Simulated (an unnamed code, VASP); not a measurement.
How long does r²SCAN take for RhInH6?

The system is a crystal of composition RhInH6. A relaxation of cell and atoms at the r²SCAN+rVV10 level (8 atoms, 8×8×4 k mesh) needed 38 min in VASP, with 1 MPI rank on an Intel Xeon.

Starting cell: 8 atoms, space group P4/mmm, edges of 3.031, 3.031 and 6.764 Å, angles of 90°, 7.77 Å³ per atom. Relaxation of cell and atoms, run with VASP 6.6.1. Settings: plane waves to 550 eV with PAW (H, In_d, Rh_pv); an 8×8×4 k mesh; no spin polarisation. r²SCAN+rVV10 took 38 min with 1 MPI rank on an Intel Xeon. Result: relaxed volume 7.92 Å³/atom, no gap.

The time of r²SCAN+rVV10 includes a first relaxation with PBE, which took 9.9 min.

Starting cell: 8 atoms, space group P4/mmm, edges of 3.536, 3.536 and 6.872 Å, angles of 90°, 10.74 Å³ per atom. Relaxation of cell and atoms, computed with the unnamed code. Settings: plane waves to 420 eV with PAW; a 6×6×4 k mesh; no spin polarisation; PBEsol. Result: relaxed volume 8.67 Å³/atom, no gap.

Each step of the r²SCAN+rVV10 run was launched with:
    mpirun -np 1 vasp_std > vasp.out

Times are wall-clock times, each measured once on a shared host, where other jobs can slow it. The unnamed code was a development build of December 2026. Results belong to these settings; their convergence is not shown here.
